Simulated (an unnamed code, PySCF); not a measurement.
# Timings for MoOF4: PBE, CCSD(T) and more

MoOF4 (SMILES [O]=[Mo]([F])([F])([F])[F]) has 6 atoms, and is taken here as neutral and with spin multiplicity 1. A run at the CCSD(T)/def2-TZVPP level (211 basis functions) took 3.9 min in the unnamed code, on 4 threads of an Arm Neoverse V1.

Neighbour distances: Mo–F 1.81 to 1.90 Å, Mo–O 1.67 Å. Single points, computed with the unnamed code. Settings: core potential. Each run used 4 threads of an Arm Neoverse V1.

| Method | Basis | Energy (hartree) | Correlation energy (hartree) | HOMO–LUMO gap (eV) | Dipole (D) | Wall time | Notes |
| --- | --- | --- | --- | --- | --- | --- | --- |
| LDA | def2-TZVPP (211 functions) | −540.09346 | – | 4.39 | – | 1.1 s |  |
| BLYP-D4 | def2-TZVPP (211 functions) | −543.21753 | – | 4.40 | – | 1.9 s |  |
| B97M-V | def2-TZVPP (211 functions) | −543.07259 | – | 5.00 | – | 7.5 s |  |
| r²SCAN-D4 | def2-TZVPP (211 functions) | −543.09045 | – | 4.81 | 0.99 | 4.0 s | also forces |
| HSE06-D4 | def2-TZVPP (211 functions) | −542.72578 | – | 6.19 | – | 2.9 s |  |
| PBE0-D4 | def2-TZVPP (211 functions) | −542.74507 | – | 6.98 | – | 2.5 s |  |
| ωB97X-V | def2-TZVPP (211 functions) | −543.00239 | – | 11.65 | – | 7.0 s |  |
| PBE-QIDH | def2-TZVPP (211 functions) | −542.61895 | – | – | – | 6.0 s | 5 frozen orbitals |
| MP2 | def2-QZVPP (366 functions) | −542.50792 | −2.02483 | – | – | 14 s | 5 frozen orbitals |
| RPA@PBE | def2-TZVPP (211 functions) | −542.97066 | −2.64147 | – | – | 5.5 s | 5 frozen orbitals |
| CCSD(T) | def2-TZVPP (211 functions) | −542.31901 | −1.86441 | – | – | 3.9 min | 5 frozen orbitals |

At the same numerical settings on the same kind of machine, PBE-QIDH/def2-TZVPP took about 5.2 times as long as LDA/def2-TZVPP, RPA@PBE/def2-TZVPP about 4.8 times and CCSD(T)/def2-TZVPP about 200 times. No ratio to LDA/def2-TZVPP is drawn for r²SCAN-D4/def2-TZVPP or MP2/def2-QZVPP, since the runs differ in settings.

Another geometry was used too. Neighbour distances: Mo–F 1.83 Å, Mo–O 1.64 Å. Single points, run with PySCF 2.14.0. Settings: density fitting; core potential. Each one ran with 2 threads of an AMD EPYC (Zen 3).

| Method | Basis | Energy (hartree) | Correlation energy (hartree) | HOMO–LUMO gap (eV) | Dipole (D) | Notes |
| --- | --- | --- | --- | --- | --- | --- |
| PBE-D4 | def2-TZVPP (211 functions) | −542.87132 | – | 4.49 | 0.03 |  |
| r²SCAN-D4 | def2-TZVPP (211 functions) | −543.12188 | – | 4.89 | 0.00 |  |
| PBE0-D4 | def2-TZVPP (211 functions) | −542.77672 | – | 7.00 | 0.09 |  |
| PBE-QIDH | def2-TZVPP (211 functions) | −542.64905 | – | – | – | 5 frozen orbitals |
| MP2 | def2-QZVPP (366 functions) | −542.53282 | −2.01241 | – | – | 5 frozen orbitals |
| CCSD(T) | def2-SVP (101 functions) | −541.22026 | −1.38121 | – | – | 5 frozen orbitals |

The CCSD(T)/def2-TZVPP run was launched with `dft run in.yaml --threads 4 --pin off --events-out ev --progress --plain --max-ram 10444MiB`.

Each time is the wall time of a single run on a shared host, where other jobs can slow it. The unnamed code was a development build of December 2026, and later builds may differ in speed. Unless noted, its times include a search for a lower state from other starts. The results hold for the settings shown, and need not be converged.
